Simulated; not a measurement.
# Be3Ru: results and run times by method

The system is a crystal of composition Be3Ru. A relaxation of cell and atoms at the r²SCAN level (4 atoms, 20×20×20 k mesh) needed 6.5 min, on 1 thread of an Arm Neoverse N1. Every run below took under ten minutes.

Starting cell: 4 atoms, space group I4/mmm, edges of 4.366 Å, angles of 137.5°, 137.5° and 61.7°, 9.39 Å³ per atom. Relaxations of cell and atoms, computed with an electronic-structure code. Settings: a 20×20×20 k mesh; no spin polarisation.

| Method | Basis | Relaxed volume (Å³/atom) | Gap (eV) | Wall time | Hardware |
| --- | --- | --- | --- | --- | --- |
| PBE | PAW, 420 eV | 9.44 | none | 91 s | 1 thread, Arm Neoverse V2 |
| r²SCAN | PAW, 500 eV | 9.35 | none | 6.5 min | 1 thread, Arm Neoverse N1 |

No ratio is drawn from the two times, since the runs differ in hardware and settings.

The r²SCAN run was launched with `dft run input.yaml --threads 1 --pin off --max-ram 2560MiB --backend cpu --events-out ev --progress --plain --runs-dir out`.

Times are wall-clock times, each measured once on a shared host, where other jobs can slow it. The program was a development build of December 2026, and later builds may differ in speed. The results hold for the settings shown, and need not be converged.
